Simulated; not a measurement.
Timings for Zn2SiHO3F3: PBE, CCSD(T) and more

Zn2SiHO3F3 has 10 atoms, and is taken here as neutral and with spin multiplicity 1. A run at the CCSD(T)/def2-TZVPP level (370 basis functions) finished in 38 s, on one NVIDIA H100 GPU and 4 threads of an AMD EPYC 7R13 (Zen 3).

Neighbour distances: Zn–O 1.74 to 1.77 Å, Si–F 1.57 to 1.58 Å, Si–O 1.58 Å, O–H 0.96 Å. The geometry need not be a minimum. Single points, computed with an electronic-structure code. Each one ran with one NVIDIA H100 GPU and 4 threads of an AMD EPYC 7R13 (Zen 3).

Method     Basis                       Energy (hartree)  Correlation energy (hartree)  HOMO–LUMO gap (eV)  Wall time  Notes
BLYP-D4    def2-TZVPP (370 functions)  −4374.84272       –                             –                   11 s
PBE-D4     def2-TZVPP (370 functions)  −4373.50578       –                             –                   12 s
B97M-V     def2-TZVPP (370 functions)  −4373.73462       –                             –                   9.0 s
r²SCAN-D4  def2-TZVPP (370 functions)  −4374.42749       –                             –                   9.5 s
B3LYP-D4   def2-TZVPP (370 functions)  −4374.82762       –                             –                   7.0 s
PBE0-D4    def2-TZVPP (370 functions)  −4373.55803       –                             6.50                7.0 s
ωB97M-V    def2-TZVPP (370 functions)  −4374.37065       –                             –                   12 s
PBE-QIDH   def2-TZVPP (370 functions)  −4372.92542       –                             –                   11 s       29 frozen orbitals
MP2        def2-QZVPP (642 functions)  −4371.56025       −2.79252                      –                   13 s       29 frozen orbitals
RPA@PBE    def2-TZVPP (370 functions)  −4372.04190       −3.57017                      –                   9.5 s      29 frozen orbitals
CCSD(T)    def2-TZVPP (370 functions)  −4371.19898       −2.55449                      –                   38 s       29 frozen orbitals

No ratio to PBE-D4/def2-TZVPP is drawn for the higher levels, because of different settings or a GPU on a shared host.

The CCSD(T)/def2-TZVPP run was launched with:
    dft run in.yaml --threads 4 --pin off --events-out ev --progress --plain --max-ram 66560MiB --backend cuda --devices 0, --max-vram 37GiB

Each time is the wall time of a single run on a host shared with other jobs, which makes it rough. Other jobs may have used the GPU too. The program was a development build of December 2026, and later builds may differ in speed. Unless noted, its times include a search for a lower state from other starts. Results belong to these settings; their convergence is not shown here.
